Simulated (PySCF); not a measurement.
# What KT3 and PBE0 cost for C4H6BrFO

C4H6BrFO (SMILES FC1CC(Br)CO1) has 13 atoms, and is taken here as neutral and with spin multiplicity 1. A run at the PBE0/def2-SVP level (146 basis functions) finished in 7.8 s in PySCF, on 1 thread of an Arm Neoverse V2. Every run below took under a minute.

Neighbour distances include: C–Br 1.97 Å, C–F 1.39 Å, C–O 1.37 to 1.42 Å, C–C 1.53 to 1.54 Å. Single point, computed with PySCF 2.14.0 (with in-house routines). Settings: def2-SVP (146 functions); density fitting; continuum solvent, water. PBE0 took 7.8 s on 1 thread of an Arm Neoverse V2. Result: energy −2904.05172 hartree, HOMO–LUMO gap 7.84 eV, dipole 2.05 D.

The geometry is the same as above. NMR calculation, run with PySCF 2.14.0 (with in-house routines). Settings: pcSseg-1 (173 functions); density fitting; continuum solvent, water. KT3 took 15 s on 1 thread of an Arm Neoverse V2. Result: mean C shielding 106.9 ppm, mean H shielding 27.23 ppm, HOMO–LUMO gap 5.47 eV.

Each time is the wall time of a single run on a shared host, where other jobs can slow it. Results belong to these settings; their convergence is not shown here.
